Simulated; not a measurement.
# V2: results and run times by method

V2 (SMILES [V][V]) has 2 atoms, and is taken here as neutral and with spin multiplicity 1. A run at the MP2/def2-TZVPP level (128 basis functions) took 19 s, on 2 threads of an AMD EPYC 7R13 (Zen 3). Every run below took under a minute.

Neighbour distances: V–V 1.69 Å. Single points, run with an electronic-structure code. Settings: def2-TZVPP (128 functions). Each one ran with 2 threads of an AMD EPYC 7R13 (Zen 3).

| Method | Energy (hartree) | Correlation energy (hartree) | HOMO–LUMO gap (eV) | Wall time | Notes |
| --- | --- | --- | --- | --- | --- |
| LDA | −1883.64643 | – | – | 9.0 s |  |
| revPBE-D4 | −1887.70148 | – | 0.01 | 15 s |  |
| B97M-V | −1887.37816 | – | 0.42 | 28 s |  |
| r²SCAN-D4 | −1887.79702 | – | 0.40 | 20 s | also forces |
| CAM-B3LYP | −1887.87660 | – | – | 4.6 s |  |
| HSE06-D4 | −1887.38552 | – | 1.60 | 4.4 s |  |
| PBE0-D4 | −1887.39908 | – | 2.37 | 4.6 s |  |
| PBE-QIDH | −1887.21616 | – | – | 18 s | 10 frozen orbitals |
| MP2 | −1886.44543 | −1.06876 | – | 19 s | 10 frozen orbitals |

With matching settings and hardware, CAM-B3LYP took about 0.17 times as long as B97M-V, PBE-QIDH about 0.65 times and MP2 about 0.67 times. A ratio under one can come from fewer iterations or a quieter host. No ratio to B97M-V is drawn for HSE06-D4 or PBE0-D4, because of possibly different loads on the hosts.

The MP2 run was launched with `dft run in.yaml --threads 2 --pin off --events-out ev --progress --plain --max-ram 20480MiB --backend cpu`.

Times are wall-clock times, each measured once on a shared host, where other jobs can slow it. The program was a development build of December 2026, and later builds may differ in speed. Unless noted, its times include a search for a lower state from other starts. Results belong to these settings; their convergence is not shown here.
